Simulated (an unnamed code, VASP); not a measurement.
RbMnBr3: results and run times by method

The system is a crystal of composition RbMnBr3. A run at the r²SCAN level (10 atoms, 4×4×4 k mesh) needed 16 min in VASP, with 1 MPI rank on an AMD EPYC (Zen 5).

Starting cell: 5 atoms, space group Pm-3m, edges of 5.390 Å, angles of 90°, 31.31 Å³ per atom. Relaxation of cell and atoms, computed with the unnamed code. Further output: populations. Settings: plane waves to 420 eV with PAW; a 6×6×6 k mesh; spin-polarised; PBE. Result: relaxed volume 31.37 Å³/atom, gap 0.88 eV, net moment 5.00 μB.

Another cell: 10 atoms, space group Pm-3m, edges of 7.559 Å, angles of 60°, 30.54 Å³ per atom. Single point with populations, computed with VASP 6.6.1. Settings: plane waves to 550 eV with PAW (Br, Mn_pv, Rb_sv); a 4×4×4 k mesh; spin-polarised. r²SCAN took 16 min with 1 MPI rank on an AMD EPYC (Zen 5). Result: gap 1.63 eV, pressure 0.1 GPa, net moment 10.00 μB.

The time of r²SCAN includes a first step with PBE, which took 5.2 min.

Each step of the r²SCAN run was launched with:
    mpirun -np 1 vasp_std > vasp.out

Times are wall-clock times, each measured once on a host shared with other jobs, which makes it rough. The unnamed code was a development build of December 2026. Gaps are read on the k mesh, which can miss the band edges. The results hold for the settings shown, and need not be converged.
